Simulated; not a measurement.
# C10H15F3Ti at 3 levels of theory: results, times and hardware

C10H15F3Ti has 29 atoms, and is taken here with a charge of +1 and with spin multiplicity 2. A run at the PBE0-D4/def2-SVP level (288 basis functions) needed 67 s, on 4 threads of an Arm Neoverse V1.

Neighbour distances: Ti–F 1.78 to 1.79 Å, Ti–C 2.35 to 2.38 Å, C–C 1.43 to 1.50 Å, C–H 1.11 Å. Single points, computed with an electronic-structure code. Settings: unrestricted. Each one ran with 4 threads of an Arm Neoverse V1.
- PBE-D4 (def2-SVP, 288 functions; no search from other starts; started from an earlier run): 49 s; energy −1537.46687 hartree
- PBE0-D4 (def2-SVP, 288 functions; no search from other starts): 67 s; energy −1537.50981 hartree
- r²SCAN0 (STO-3G, 98 functions; also forces): 59 s; energy −1521.20204 hartree

No ratio to PBE-D4/def2-SVP is drawn for PBE0-D4/def2-SVP or r²SCAN0/STO-3G, since the runs differ in settings.

The PBE0-D4/def2-SVP run was launched with `dft run in.yaml --threads 4 --pin off --events-out ev --progress --plain --max-ram 6963MiB`.

Times are wall-clock times, each measured once on a shared host, where other jobs can slow it. The times of the program are those of a development build of December 2026. Unless noted, its times include a search for a lower state from other starts. Results belong to these settings; their convergence is not shown here.
